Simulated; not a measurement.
# How long does CCSD(T) take for C2H8N2Si?

C2H8N2Si (SMILES C[SiH2]C(=N)N) has 13 atoms, and is taken here as neutral and with spin multiplicity 1. A run at the CCSD(T)/def2-TZVPP level (278 basis functions) finished in 3.7 min, on 4 threads of an Arm Neoverse V1. Every run below took under five minutes.

Neighbour distances include: Si–C 1.86 to 1.90 Å, C–N 1.28 to 1.37 Å, Si–H 1.49 Å, N–H 1.00 to 1.02 Å. Single points, run with an electronic-structure code. Hardware for each run: 4 threads of an Arm Neoverse V1.

| Method | Basis | Energy (hartree) | Correlation energy (hartree) | HOMO–LUMO gap (eV) | Dipole (D) | Wall time | Notes |
| --- | --- | --- | --- | --- | --- | --- | --- |
| PBE-D4 | def2-TZVPP (278 functions) | −479.72783 | – | 4.96 | 2.57 | 2.8 s | also forces |
| r²SCAN-D4 | def2-TZVPP (278 functions) | −479.97636 | – | 5.44 | 2.63 | 5.0 s | also forces |
| PBE0-D4 | def2-TZVPP (278 functions) | −479.77045 | – | 7.23 | – | 3.1 s |  |
| ωB97M-V | def2-TZVPP (278 functions) | −480.00161 | – | 11.41 | 2.63 | 13 s | also forces |
| ωB97X-V | def2-TZVPP (278 functions) | −480.00642 | – | 11.75 | – | 8.5 s |  |
| B2PLYP | def2-TZVPP (278 functions) | −479.82783 | – | – | – | 6.5 s | 9 frozen orbitals |
| MP2 | def2-QZVPP (538 functions) | −479.26852 | −0.93897 | – | – | 29 s | 9 frozen orbitals |
| CCSD(T) | def2-TZVPP (278 functions) | −479.27441 | −0.96286 | – | – | 3.7 min | 9 frozen orbitals |

With matching settings and hardware, r²SCAN-D4/def2-TZVPP took about 1.8 times as long as PBE-D4/def2-TZVPP, and ωB97M-V/def2-TZVPP about 4.5 times. No ratio to PBE-D4/def2-TZVPP is drawn for the other higher levels, since the runs differ in settings.

The CCSD(T)/def2-TZVPP run was launched with `dft run in.yaml --threads 4 --pin off --events-out ev --progress --plain --max-ram 10444MiB`.

Times are wall-clock times, each measured once on a host shared with other jobs, which makes it rough. The program was a development build of December 2026, and later builds may differ in speed. Unless noted, its times include a search for a lower state from other starts. Results belong to these settings; their convergence is not shown here.
